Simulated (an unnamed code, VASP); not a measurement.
# Be2YGe2: results and run times by method

The system is a crystal of composition Be2YGe2. A run at the HSE06 level (10 atoms, 3×3×1 k mesh) needed 11 min in VASP, with 1 MPI rank on an AMD EPYC 7R13 (Zen 3).

Cell: 10 atoms, space group P4/nmm, edges of 4.005, 4.005 and 9.882 Å, angles of 90°, 15.85 Å³ per atom. Single point with forces and stress, run with VASP 6.6.1. Settings: plane waves to 520 eV with PAW (Be, Ge_d, Y_sv); a 3×3×1 k mesh; no spin polarisation. HSE06 (PRECFOCK = Fast) took 11 min with 1 MPI rank on an AMD EPYC 7R13 (Zen 3). Result: no gap, pressure −0.4 GPa, largest force 1.594 eV/Å.

The forces show that the atoms are well away from equilibrium. The time of HSE06 includes a first step with PBE, which took 32 s. A busy host probably lengthened the run of HSE06.

The cell is the same as above. Single point with forces, stress and fields on a grid, run with the unnamed code. Settings: plane waves to 420 eV with PAW; a 5×5×2 k mesh; no spin polarisation; PBE. Result: no gap, pressure 0.6 GPa, largest force 1.664 eV/Å.

The forces show that the atoms are well away from equilibrium.

Each step of the HSE06 run was launched with `mpirun -np 1 vasp_std > vasp.out`.

Each time is the wall time of a single run on a host shared with other jobs, which makes it rough. The 3×3×1 mesh is coarse, and a denser one would cost more. Results belong to these settings; their convergence is not shown here.
